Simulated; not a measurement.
# GeH4S4: results and run times by method

GeH4S4 (SMILES [SH][Ge]([SH])([SH])[SH]) has 9 atoms, and is taken here as neutral and with spin multiplicity 1. A run at the CCSD(T)/def2-TZVPP level (272 basis functions) took 5.5 s, on one NVIDIA H100 GPU and 2 threads of an AMD EPYC 7R13 (Zen 3). Every run below took under ten seconds.

Neighbour distances: Ge–S 2.21 Å, S–H 1.34 Å. Single points, run with an electronic-structure code. Each one ran with one NVIDIA H100 GPU and 2 threads of an AMD EPYC 7R13 (Zen 3).

| Method | Basis | Energy (hartree) | Correlation energy (hartree) | HOMO–LUMO gap (eV) | Wall time | Notes |
| --- | --- | --- | --- | --- | --- | --- |
| LDA | def2-TZVPP (272 functions) | −3663.69620 | – | 4.00 | 2.0 s |  |
| revPBE-D4 | def2-TZVPP (272 functions) | −3671.92874 | – | 4.19 | 2.6 s |  |
| B97M-V | def2-TZVPP (272 functions) | −3671.55850 | – | 4.83 | 5.5 s |  |
| r²SCAN-D4 | def2-TZVPP (272 functions) | −3672.23921 | – | 4.64 | 3.8 s | also forces |
| BHLYP-D4 | def2-TZVPP (272 functions) | −3672.33549 | – | 8.38 | 5.0 s |  |
| HSE06-D4 | def2-TZVPP (272 functions) | −3671.51730 | – | 5.53 | 4.6 s |  |
| PBE0-D4 | def2-TZVPP (272 functions) | −3671.54651 | – | 6.29 | 3.7 s |  |
| PBE-QIDH | def2-TZVPP (272 functions) | −3670.86793 | – | – | 2.1 s | 29 frozen orbitals |
| MP2 | def2-QZVPP (489 functions) | −3669.36605 | −1.28792 | – | 7.5 s | 29 frozen orbitals |
| RPA@PBE | def2-TZVPP (272 functions) | −3669.49648 | −1.58751 | – | 4.7 s | 29 frozen orbitals |
| CCSD(T) | def2-TZVPP (272 functions) | −3669.06377 | −1.07183 | – | 5.5 s | 29 frozen orbitals |

No ratio to LDA/def2-TZVPP is drawn for the higher levels, because of different settings or a GPU on a shared host.

The CCSD(T)/def2-TZVPP run was launched with `dft run in.yaml --threads 2 --pin off --events-out ev --progress --plain --max-ram 20480MiB --backend cuda --devices 0, --max-vram 18GiB`.

Each time is the wall time of a single run on a host shared with other jobs, which makes it rough. Other jobs may have used the GPU too. The program was a development build of December 2026, and later builds may differ in speed. Unless noted, its times include a search for a lower state from other starts. Results belong to these settings; their convergence is not shown here.
